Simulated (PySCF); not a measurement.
# How long does PBE0 take for C7H16NOP?

C7H16NOP (SMILES CN(C)CP1CCOCC1) has 26 atoms, and is taken here as neutral and with spin multiplicity 1. An NMR calculation at the PBE0/pcSseg-1 level (257 basis functions) finished in 50 s in PySCF, on 1 thread of an Arm Neoverse V2.

Neighbour distances include: C–P 1.86 to 1.87 Å, C–O 1.40 Å, C–N 1.44 Å, C–C 1.52 to 1.53 Å. NMR calculations, computed with PySCF 2.14.0 (with in-house routines). Settings: pcSseg-1 (257 functions); density fitting. Each run used 1 thread of an Arm Neoverse V2.

| Method | Mean C shielding (ppm) | Mean H shielding (ppm) | HOMO–LUMO gap (eV) | Wall time | Notes |
| --- | --- | --- | --- | --- | --- |
| PBE0 | 135.0 | 28.81 | 7.08 | 50 s | continuum solvent, dimethylsulfoxide |
| ωB97X-D | 135.0 | 29.07 | 10.65 | 67 s |  |

No cost ratio is given, since the runs differ in settings.

Each time is the wall time of a single run on a host shared with other jobs, which makes it rough. The results hold for the settings shown, and need not be converged.
